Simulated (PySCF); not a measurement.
# C6H7F2N at 2 levels of theory: results, times and hardware

C6H7F2N (SMILES N#CC1(F)CCC(F)C1) has 16 atoms, and is taken here as neutral and with spin multiplicity 1. An NMR calculation at the PBE0/pcSseg-1 level (188 basis functions) took 52 s in PySCF, on 1 thread of an Arm Neoverse N1.

Neighbour distances: C–F 1.38 Å, C–N 1.16 Å, C–C 1.47 to 1.54 Å, C–H 1.10 Å. TDDFT calculation with polarisability, computed with PySCF 2.14.0 (with in-house routines). Settings: def2-SVPD (242 functions); density fitting; continuum solvent, dichloromethane. CAM-B3LYP (6 singlets) took 1.9 min on 1 thread of an Arm Neoverse N1. Result: lowest singlet excitation 7.27 eV, HOMO–LUMO gap 11.72 eV.

The geometry is the same as above. NMR calculation, run with PySCF 2.14.0 (with in-house routines). Settings: pcSseg-1 (188 functions); density fitting; continuum solvent, dichloromethane. PBE0 took 52 s on 1 thread of an Arm Neoverse N1. Result: mean C shielding 110.9 ppm, mean H shielding 28.45 ppm, HOMO–LUMO gap 9.24 eV.

Times are wall-clock times, each measured once on a host shared with other jobs, which makes it rough. Results belong to these settings; their convergence is not shown here.
